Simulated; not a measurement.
# What PBE and PBE-QIDH cost for C2H2ClFO

C2H2ClFO has 7 atoms, and is taken here with a charge of +1 and with spin multiplicity 2. A run at the PBE-QIDH/def2-SVPD level (129 basis functions) took 20 s, on 2 threads of an Arm Neoverse V1.

Neighbour distances include: C–Cl 1.71 Å, C–F 1.33 Å, C–O 1.35 Å, C–C 1.33 Å. Single points, computed with an electronic-structure code. Settings: unrestricted. Hardware for each run: 2 threads of an Arm Neoverse V1.

| Method | Basis | Energy (hartree) | Wall time | Notes |
| --- | --- | --- | --- | --- |
| PBE-D4 | ANO-RCC-VTZP (182 functions) | −713.60444 | 8.0 s |  |
| wPBEh | def2-SVPD (129 functions) | −711.61923 | 4.3 s | also forces |
| PBE-QIDH | def2-SVPD (129 functions) | −711.37580 | 20 s | 9 frozen orbitals; also forces |

No ratio to PBE-D4/ANO-RCC-VTZP is drawn for PBE-QIDH/def2-SVPD, since the runs differ in settings.

The PBE-QIDH/def2-SVPD run was launched with `dft run in.yaml --threads 2 --pin off --events-out ev --progress --plain --max-ram 4352MiB`.

Each time is the wall time of a single run on a shared host, where other jobs can slow it. The program was a development build of December 2026, and later builds may differ in speed. Unless noted, its times include a search for a lower state from other starts. Results belong to these settings; their convergence is not shown here.
